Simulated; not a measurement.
# The cost of calculations on Si3Se4

Si3Se4 has 7 atoms, and is taken here with a charge of +1 and with spin multiplicity 4, which need not be its ground state. A run at the MP2/def2-SVP level (182 basis functions) needed 4.3 s, on 4 threads of an AMD EPYC 9B45 (Zen 5), building on an earlier run.

Neighbour distances: Si–Se 2.34 to 2.44 Å. Single points, run with an electronic-structure code. Settings: unrestricted; no search from other starts. Each one ran with 4 threads of an AMD EPYC 9B45 (Zen 5).
- PBE-D4 (def2-TZVP, 303 functions; started from an earlier run): 4.4 s; energy −10472.77086 hartree
- r²SCAN-D4 (def2-TZVP, 303 functions; started from an earlier run): 9.0 s; energy −10474.49362 hartree
- HF (STO-3G, 99 functions): 1.1 s; energy −10351.05697 hartree
- PBE0-D4 (def2-TZVP, 303 functions; started from an earlier run): 13 s; energy −10473.13421 hartree
- MP2 (def2-SVP, 182 functions; 51 frozen orbitals; started from an earlier run): 4.3 s; energy −10465.71637 hartree, correlation energy −1.14164 hartree

No ratio to PBE-D4/def2-TZVP is drawn for r²SCAN-D4/def2-TZVP, PBE0-D4/def2-TZVP or MP2/def2-SVP, because of different settings or a start from an earlier run.

The MP2/def2-SVP run was launched with `dft run in.yaml --threads 4 --pin off --events-out ev --progress --plain --max-ram 6963MiB`.

Times are wall-clock times, each measured once on a shared host, where other jobs can slow it. The times of the program are those of a development build of December 2026. Results belong to these settings; their convergence is not shown here.
